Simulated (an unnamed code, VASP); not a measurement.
# The cost of calculations on Mg3Au

The system is a crystal of composition Mg3Au. A run at the r²SCAN level (8 atoms, 5×5×5 k mesh) took 3.2 min in VASP, with 1 MPI rank on an Intel Xeon.

Starting cell: 8 atoms, space group Pm-3n, edges of 5.459 Å, angles of 90°, 20.34 Å³ per atom. Relaxation of cell and atoms, computed with the unnamed code. Settings: plane waves to 420 eV with PAW; an 8×8×8 k mesh; no spin polarisation; PBE. Result: relaxed volume 19.70 Å³/atom, no gap.

Another cell: 8 atoms, space group Pm-3n, edges of 5.196 Å, angles of 90°, 17.53 Å³ per atom. Single point, computed with VASP 6.6.1. Settings: plane waves to 660 eV with PAW (Au, Mg); a 5×5×5 k mesh; no spin polarisation. r²SCAN took 3.2 min with 1 MPI rank on an Intel Xeon. Result: no gap, pressure 6.1 GPa.

The time of r²SCAN includes a first step with PBE, which took 60 s.

Each step of the r²SCAN run was launched with `mpirun -np 1 vasp_std > vasp.out`.

Each time is the wall time of a single run on a host shared with other jobs, which makes it rough. The results hold for the settings shown, and need not be converged.
